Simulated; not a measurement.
# The cost of calculations on GeSi2H5

GeSi2H5 (SMILES [SiH3][SiH]=[GeH-]) has 8 atoms, and is taken here with a charge of −1 and with spin multiplicity 1. A run at the CCSD(T)/def2-SVPD level (126 basis functions) took 13 s, on 2 threads of an Intel Xeon 6975P-C (Granite Rapids). Every run below took under a minute.

Neighbour distances: Ge–Si 2.28 Å, Si–Si 2.33 Å, Ge–H 1.62 Å, Si–H 1.51 to 1.53 Å. Single points, run with an electronic-structure code. Hardware for each run: 2 threads of an Intel Xeon 6975P-C (Granite Rapids).

| Method | Basis | Energy (hartree) | Correlation energy (hartree) | Wall time | Notes |
| --- | --- | --- | --- | --- | --- |
| MP2 | def2-TZVPPD (235 functions) | −2656.65712 | −0.51832 | 6.9 s | 19 frozen orbitals |
| CCSD(T) | def2-SVPD (126 functions) | −2656.19520 | −0.52122 | 13 s | 19 frozen orbitals |

No cost ratio is given, since the runs differ in settings.

Another geometry was used too. Neighbour distances: Ge–Si 2.23 Å, Si–Si 2.25 Å, Ge–H 1.66 Å, Si–H 1.48 to 1.52 Å. Single point, run with an electronic-structure code. Settings: def2-SVPD (126 functions); no search from other starts. r²SCAN-D4 took 1.6 s on 2 threads of an Intel Xeon 6975P-C (Granite Rapids). Result: energy −2658.50396 hartree, HOMO–LUMO gap 2.43 eV.

The CCSD(T)/def2-SVPD run was launched with `dft run input.yaml --threads 2 --pin off --max-ram 4350MiB --events-out events.jsonl --progress --plain --runs-dir runs`.

Each time is the wall time of a single run on a host shared with other jobs, which makes it rough. The program was a development build of December 2026, and later builds may differ in speed. Unless noted, its times include a search for a lower state from other starts. Results belong to these settings; their convergence is not shown here.
